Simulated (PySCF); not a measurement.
# Timings for C2H4F2Se2: mPW1PW91 and PBE0

C2H4F2Se2 (SMILES C[Se][Se]C(F)F) has 10 atoms, and is taken here as neutral and with spin multiplicity 1. An NMR calculation at the PBE0/pcSseg-1 level (170 basis functions) took 13 s in PySCF, on 1 thread of an AMD EPYC 9R45 (Zen 5). Every run below took under a minute.

Neighbour distances: Se–Se 2.29 Å, C–Se 1.97 to 2.00 Å, C–F 1.34 Å, C–H 1.09 to 1.10 Å. NMR calculations with field gradients, computed with PySCF 2.14.0 (with in-house routines). Settings: pcSseg-1 (170 functions); density fitting. Hardware for each run: 1 thread of an AMD EPYC 9R45 (Zen 5).
- PBE0: 13 s; mean C shielding 102.2 ppm, mean H shielding 28.18 ppm, HOMO–LUMO gap 5.63 eV
- mPW1PW91: 12 s; mean C shielding 101.3 ppm, mean H shielding 28.22 ppm, HOMO–LUMO gap 5.64 eV

No ratio is drawn from the two times, since the runs differ in settings.

Times are wall-clock times, each measured once on a shared host, where other jobs can slow it. The results hold for the settings shown, and need not be converged.
